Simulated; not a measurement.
# How long does r²SCAN take for Sc3BP4?

The system is a crystal of composition Sc3BP4. A run at the r²SCAN level (8 atoms, 6×6×6 k mesh) finished in 27 s, on 1 thread of an AMD EPYC 7B13 (Zen 3).

Cell: 8 atoms, space group R3m, edges of 5.309 Å, angles of 90.7°, 18.70 Å³ per atom. Single points with forces and stress, run with an electronic-structure code. Settings: a 6×6×6 k mesh; no spin polarisation. Each run used 1 thread of an AMD EPYC 7B13 (Zen 3).
- PBE (plane waves to 420 eV with PAW): 14 s; no gap, pressure −0.1 GPa, largest force 0.020 eV/Å
- r²SCAN (plane waves to 500 eV with PAW): 27 s; gap 0.16 eV, pressure 0.0 GPa, largest force 0.111 eV/Å

No cost ratio is given, since the runs differ in settings.

The r²SCAN run was launched with `dft run input.yaml --threads 1 --pin off --max-ram 2560MiB --backend cpu --events-out ev --progress --plain --runs-dir out`.

Each time is the wall time of a single run on a shared host, where other jobs can slow it. The program was a development build of December 2026, and later builds may differ in speed. Gaps are read on the k mesh, which can miss the band edges. Results belong to these settings; their convergence is not shown here.
